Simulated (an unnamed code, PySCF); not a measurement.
# Timings for CH8InNSi: LDA, CCSD(T) and more

CH8InNSi (SMILES C[SiH](N)[InH2]) has 12 atoms, and is taken here as neutral and with spin multiplicity 1. A run at the CCSD(T)/def2-TZVPP level (266 basis functions) finished in 6.7 min in the unnamed code, on 4 threads of an Arm Neoverse N1.

Neighbour distances include: In–Si 2.58 Å, Si–N 1.73 Å, Si–C 1.87 Å, In–H 1.73 to 1.74 Å. Single points, computed with the unnamed code. Settings: core potential. Each run used 4 threads of an Arm Neoverse N1.

| Method | Basis | Energy (hartree) | Correlation energy (hartree) | HOMO–LUMO gap (eV) | Dipole (D) | Wall time | Notes |
| --- | --- | --- | --- | --- | --- | --- | --- |
| LDA | def2-TZVPP (266 functions) | −575.01042 | – | 2.87 | – | 2.5 s |  |
| BLYP-D4 | def2-TZVPP (266 functions) | −577.27839 | – | 2.96 | – | 4.9 s |  |
| B97M-V | def2-TZVPP (266 functions) | −577.28659 | – | 3.32 | – | 18 s |  |
| r²SCAN-D4 | def2-TZVPP (266 functions) | −577.35013 | – | 3.50 | 1.65 | 9.5 s | also forces |
| HSE06-D4 | def2-TZVPP (266 functions) | −577.11571 | – | 4.10 | – | 6.5 s |  |
| PBE0-D4 | def2-TZVPP (266 functions) | −577.13030 | – | 4.85 | – | 6.0 s |  |
| r²SCAN0-D4 | def2-TZVPP (266 functions) | −577.30428 | – | 5.14 | – | 9.5 s |  |
| B2PLYP | def2-TZVPP (266 functions) | −576.93697 | – | – | – | 11 s | 11 frozen orbitals |
| MP2 | def2-QZVPP (506 functions) | −576.23724 | −1.03935 | – | – | 40 s | 11 frozen orbitals |
| RPA@PBE | def2-TZVPP (266 functions) | −576.45687 | −1.33154 | – | – | 12 s | 11 frozen orbitals |
| CCSD(T) | def2-TZVPP (266 functions) | −576.06821 | −0.88564 | – | – | 6.7 min | 11 frozen orbitals |

On like hardware and at like settings, B2PLYP/def2-TZVPP took about 4.3 times as long as LDA/def2-TZVPP, RPA@PBE/def2-TZVPP about 4.7 times and CCSD(T)/def2-TZVPP about 160 times. No ratio to LDA/def2-TZVPP is drawn for r²SCAN-D4/def2-TZVPP or MP2/def2-QZVPP, since the runs differ in settings.

Another geometry was used too. Neighbour distances include: In–Si 2.61 Å, Si–N 1.73 Å, Si–C 1.90 Å, In–H 1.79 Å. Single points with forces, computed with PySCF 2.14.0. Settings: core potential. Each run used 1 thread of an Intel Xeon at 2.7 GHz.

| Method | Basis | Energy (hartree) | Correlation energy (hartree) | HOMO–LUMO gap (eV) | Dipole (D) | Notes |
| --- | --- | --- | --- | --- | --- | --- |
| r²SCAN | def2-TZVP (197 functions) | −577.33987 | – | 3.58 | 2.32 |  |
| PBE0 | def2-TZVP (197 functions) | −577.11501 | – | 4.92 | 2.26 |  |
| MP2 | def2-SVPD (160 functions) | −575.50497 | −0.54037 | – | – | 11 frozen orbitals |

The CCSD(T)/def2-TZVPP run was launched with `dft run in.yaml --threads 4 --pin off --events-out ev --progress --plain --max-ram 10444MiB`.

Times are wall-clock times, each measured once on a shared host, where other jobs can slow it. The times of the unnamed code are those of a development build of December 2026. Unless noted, its times include a search for a lower state from other starts. Results belong to these settings; their convergence is not shown here.
